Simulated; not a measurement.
# What PBE and CCSDT(Q) cost for GaNHS

GaNHS has 4 atoms, and is taken here as neutral and with spin multiplicity 6, which need not be its ground state. A run at the CCSDT(Q)/cc-pVDZ level (64 basis functions) finished in 97 s, on 1 thread of an Intel Xeon Platinum 8581C (Emerald Rapids).

Neighbour distances: Ga–S 2.15 Å, Ga–N 1.96 Å, N–H 1.03 Å. Single points, computed with an electronic-structure code. Settings: unrestricted. Hardware for each run: 1 thread of an Intel Xeon Platinum 8581C (Emerald Rapids).

| Method | Basis | Energy (hartree) | Correlation energy (hartree) | Dipole (D) | Wall time | Notes |
| --- | --- | --- | --- | --- | --- | --- |
| PBE | cc-pVDZ (64 functions) | −2377.59553 | – | – | 5.5 s |  |
| r²SCAN | cc-pVDZ (64 functions) | −2378.06586 | – | 2.27 | 13 s | also forces |
| HF | cc-pVDZ (64 functions) | −2375.62909 | – | – | 5.5 s |  |
| B3LYP | cc-pVDZ (64 functions) | −2378.18570 | – | – | 6.0 s |  |
| r²SCAN0 | cc-pVDZ (64 functions) | −2378.03140 | – | – | 7.5 s |  |
| ωB97X-V | cc-pVDZ (64 functions) | −2377.84777 | – | – | 12 s |  |
| B2PLYP | cc-pVDZ (64 functions) | −2377.51223 | – | – | 4.5 s | 20 frozen orbitals |
| RPA@PBE | cc-pVDZ (64 functions) | −2376.06182 | −0.48805 | – | 9.0 s | 20 frozen orbitals |
| CCSD(T) | cc-pVDZ (64 functions) | −2375.92168 | −0.29259 | – | 38 s | 20 frozen orbitals; also forces |
| CCSDT | 6-31G (53 functions) | −2375.41303 | −0.13941 | – | 14 s | 20 frozen orbitals |
| CCSDT(Q) | cc-pVDZ (64 functions) | −2375.92432 | −0.29521 | – | 97 s | 20 frozen orbitals |

No ratio to PBE/cc-pVDZ is drawn for the higher levels, because of different settings or searches for a lower state. CCSDT(Q)/cc-pVDZ lies 2.64 millihartree below CCSD(T)/cc-pVDZ. The T1 diagnostic reaches 0.048, so coupled cluster is less dependable here than usual.

The CCSDT(Q)/cc-pVDZ run was launched with `dft run in.yaml --threads 1 --pin off --events-out ev --progress --plain --max-ram 2393MiB`.

Each time is the wall time of a single run on a host shared with other jobs, which makes it rough. The program was a development build of December 2026, and later builds may differ in speed. Unless noted, its times include a search for a lower state from other starts. The results hold for the settings shown, and need not be converged.
